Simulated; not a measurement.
# How long does r²SCAN take for PbSb3?

The system is a crystal of composition PbSb3. A relaxation of cell and atoms at the r²SCAN level (8 atoms, 3×3×4 k mesh) needed 61 s, on 1 thread of a virtual AMD Turin (Zen 5). Every run below took under five minutes.

Starting cell: 8 atoms, space group P6_3/mmc, edges of 6.771, 6.771 and 5.842 Å, angles of 90°, 90° and 120°, 29.00 Å³ per atom. Relaxations of cell and atoms, computed with an electronic-structure code. Settings: no spin polarisation.
- PBE (plane waves to 420 eV with PAW; 6×6×6 mesh): 2.2 min on 1 thread of an Arm Neoverse V1; relaxed volume 28.89 Å³/atom, no gap
- r²SCAN (plane waves to 500 eV with PAW; 3×3×4 mesh): 61 s on 1 thread of a virtual AMD Turin (Zen 5); relaxed volume 29.17 Å³/atom, no gap

No ratio is drawn from the two times, since the runs differ in hardware and settings.

The r²SCAN run was launched with `dft run input.yaml --threads 1 --pin off --max-ram 3072MiB --backend cpu --events-out ev --progress --plain --runs-dir out`.

Times are wall-clock times, each measured once on a host shared with other jobs, which makes it rough. The program was a development build of December 2026, and later builds may differ in speed. The results hold for the settings shown, and need not be converged.
